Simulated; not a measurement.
# LiAl32O48: results and run times by method

The system is a supercell of composition LiAl32O48 with a charge of +1 per cell. A run at the HSE06 level (81 atoms, 1×1×1 k mesh) took 8.2 s, on one NVIDIA H100 GPU and 4 threads of an AMD EPYC 7R13 (Zen 3). Every run below took under ten seconds.

Cell: 81 atoms, edges of 10.361 Å, angles of 55.3°, 8.65 Å³ per atom. Single points with forces, run with an electronic-structure code. Settings: no spin polarisation. Each run used one NVIDIA H100 GPU and 4 threads of an AMD EPYC 7R13 (Zen 3).

| Method | Basis | k mesh | Gap (eV) | Largest force (eV/Å) | Wall time |
| --- | --- | --- | --- | --- | --- |
| PBE | PAW (an earlier set), 420 eV | 1×1×1 shifted | 6.22 | 0.024 | 1.8 s |
| r²SCAN | PAW (an earlier set), 500 eV | 1×1×1 | 6.74 | 0.080 | 2.3 s |
| HSE06 | PAW (an earlier set), 420 eV | 1×1×1 | 7.72 | 0.104 | 8.2 s |

No ratio to PBE is drawn for r²SCAN or HSE06, since the runs differ in settings.

Each time is the wall time of a single run on a host shared with other jobs, which makes it rough. Other jobs may have used the GPU too. The times of the program are those of a development build of December 2026. Gaps lie between the cell's highest filled and lowest empty level on the k mesh. The 1×1×1 mesh is coarse, and a denser one would cost more. Results belong to these settings; their convergence is not shown here.
